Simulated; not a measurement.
# How long does CCSD(T) take for C2H10FNSi3?

C2H10FNSi3 (SMILES C=C[SiH](F)N([SiH3])[SiH3]) has 17 atoms, and is taken here as neutral and with spin multiplicity 1. A run at the CCSD(T)/def2-SVP level (160 basis functions) took 33 s, on 4 threads of an Arm Neoverse V2. Every run below took under a minute.

Neighbour distances include: Si–F 1.64 Å, Si–N 1.74 to 1.77 Å, Si–C 1.86 Å, C–C 1.34 Å. Single points, run with an electronic-structure code. Each one ran with 4 threads of an Arm Neoverse V2.

| Method | Basis | Energy (hartree) | Correlation energy (hartree) | Wall time | Notes |
| --- | --- | --- | --- | --- | --- |
| MP2 | def2-TZVPP (390 functions) | −1103.66306 | −1.15293 | 11 s | 19 frozen orbitals |
| CCSD(T) | def2-SVP (160 functions) | −1102.93270 | −1.02175 | 33 s | 19 frozen orbitals |

No ratio is drawn from the two times, since the runs differ in settings.

Another geometry was used too. Neighbour distances include: Si–F 1.62 Å, Si–N 1.73 to 1.75 Å, Si–C 1.88 Å, C–C 1.32 Å. Single point, run with an electronic-structure code. Settings: def2-SVP (160 functions); no search from other starts. r²SCAN-D4 took 2.1 s on 4 threads of an Arm Neoverse V2. Result: energy −1104.74096 hartree.

The CCSD(T)/def2-SVP run was launched with `dft run input.yaml --threads 4 --pin off --max-ram 7830MiB --events-out events.jsonl --progress --plain --runs-dir runs`.

Times are wall-clock times, each measured once on a host shared with other jobs, which makes it rough. The program was a development build of December 2026, and later builds may differ in speed. Unless noted, its times include a search for a lower state from other starts. Results belong to these settings; their convergence is not shown here.
